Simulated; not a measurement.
How long does CCSD(T) take for SrS2?

SrS2 has 3 atoms, and is taken here as neutral and with spin multiplicity 1. A run at the CCSD(T)/def2-TZVPP level (124 basis functions) finished in 1.6 s, on 4 threads of an Arm Neoverse V2, building on an earlier run. Every run below took under ten seconds.

Neighbour distances: Sr–S 2.58 Å, S–S 2.13 Å. Single points, computed with an electronic-structure code. Settings: core potential; started from an earlier run. Each one ran with 4 threads of an Arm Neoverse V2.

Method      Basis                       Energy (hartree)  Correlation energy (hartree)  HOMO–LUMO gap (eV)  Wall time  Notes
LDA         def2-TZVP (107 functions)   −824.35318        –                             0.80                0.40 s     no search from other starts
PBE-D4      def2-TZVP (107 functions)   −826.85072        –                             0.70                0.60 s     no search from other starts
r²SCAN-D4   def2-TZVP (107 functions)   −827.14454        –                             1.29                1.6 s      no search from other starts
HF          def2-TZVP (107 functions)   −825.49221        –                             5.53                0.30 s     no search from other starts
LC-ωPBE     def2-TZVP (107 functions)   −826.96233        –                             5.72                0.85 s     no search from other starts
PBE0-D4     def2-TZVP (107 functions)   −826.90208        –                             2.12                0.90 s
r²SCANh-D4  def2-TZVP (107 functions)   −827.13140        –                             1.77                1.6 s      no search from other starts
MP2         def2-TZVP (107 functions)   −825.99616        −0.50395                      –                   0.45 s     10 frozen orbitals; no search from other starts
RPA@PBE     def2-TZVP (107 functions)   −826.25814        −0.80557                      –                   1.1 s      10 frozen orbitals; no search from other starts
CCSD(T)     def2-TZVPP (124 functions)  −826.10707        −0.61351                      –                   1.6 s      10 frozen orbitals; no search from other starts

No ratio to PBE-D4/def2-TZVP is drawn for the higher levels, because of different settings or a start from an earlier run.

The CCSD(T)/def2-TZVPP run was launched with:
    dft run in.yaml --threads 4 --pin off --events-out ev --progress --plain --max-ram 3916MiB

Each time is the wall time of a single run on a shared host, where other jobs can slow it. The program was a development build of December 2026, and later builds may differ in speed. Unless noted, its times include a search for a lower state from other starts. The results hold for the settings shown, and need not be converged.
